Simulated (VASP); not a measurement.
# What PBE and r²SCAN cost for RhAl

The system is a crystal of composition RhAl. A run at the r²SCAN level (4 atoms, 12×12×8 k mesh) took 17 min in VASP, with 1 MPI rank on an AMD EPYC 7R13 (Zen 3).

Cell: 4 atoms, space group Cmcm, edges of 4.848, 4.848 and 4.146 Å, angles of 90°, 90° and 144.3°, 14.20 Å³ per atom. Single points with forces and stress, run with VASP 6.6.1. Settings: a 12×12×8 k mesh; no spin polarisation.

| Method | Basis | Gap (eV) | Pressure (GPa) | Largest force (eV/Å) | Wall time | Hardware | Notes |
| --- | --- | --- | --- | --- | --- | --- | --- |
| PBE | PAW (Al, Rh_pv), 500 eV | none | 0.0 | 0.004 | 95 s | 1 MPI rank, Intel Xeon 6975P-C (Granite Rapids) | also fields on a grid |
| r²SCAN | PAW (Al, Rh_pv), 550 eV | none | −4.4 | 0.042 | 17 min | 1 MPI rank, AMD EPYC 7R13 (Zen 3) |  |

No ratio is drawn from the two times, since the runs differ in hardware and settings. The time of r²SCAN includes a first step with PBE, which took 3.7 min. A busy host probably lengthened the run of r²SCAN.

Each step of the r²SCAN run was launched with `mpirun -np 1 vasp_std > vasp.out`.

Each time is the wall time of a single run on a shared host, where other jobs can slow it. Results belong to these settings; their convergence is not shown here.
